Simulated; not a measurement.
# The cost of calculations on CHBrFSi

CHBrFSi (SMILES [CH]=[Si](F)Br) has 5 atoms, and is taken here as neutral and with spin multiplicity 2. A run at the CCSD(T)/def2-SVP level (83 basis functions) finished in 9.6 s, on 1 thread of an AMD EPYC 9R45 (Zen 5).

Neighbour distances: Si–Br 2.18 Å, Si–F 1.61 Å, Si–C 1.65 Å, C–H 1.08 Å. Single points, computed with an electronic-structure code. Settings: unrestricted. Hardware for each run: 1 thread of an AMD EPYC 9R45 (Zen 5).

| Method | Basis | Energy (hartree) | Correlation energy (hartree) | Dipole (D) | Wall time | Notes |
| --- | --- | --- | --- | --- | --- | --- |
| PBE0 | def2-TZVPD (186 functions) | −3001.67815 | – | 0.79 | 7.2 s | also forces |
| MP2 | def2-TZVPP (166 functions) | −3000.05232 | −0.75456 | – | 6.3 s | 16 frozen orbitals |
| CCSD(T) | def2-SVP (83 functions) | −2999.33753 | −0.64108 | – | 9.6 s | 16 frozen orbitals |

No ratio to PBE0/def2-TZVPD is drawn for MP2/def2-TZVPP or CCSD(T)/def2-SVP, since the runs differ in settings.

Another geometry was used too. Neighbour distances: Si–Br 2.20 Å, Si–F 1.61 Å, Si–C 1.75 Å, C–H 1.09 Å. Single point, run with an electronic-structure code. Settings: def2-SVP (83 functions); unrestricted; no search from other starts. r²SCAN-D4 took 1.7 s on 1 thread of an AMD EPYC 9R45 (Zen 5). Result: energy −3001.54270 hartree.

The CCSD(T)/def2-SVP run was launched with `dft run input.yaml --threads 1 --pin off --max-ram 2610MiB --events-out events.jsonl --progress --plain --runs-dir runs`.

Times are wall-clock times, each measured once on a host shared with other jobs, which makes it rough. The times of the program are those of a development build of December 2026. Unless noted, its times include a search for a lower state from other starts. Results belong to these settings; their convergence is not shown here.
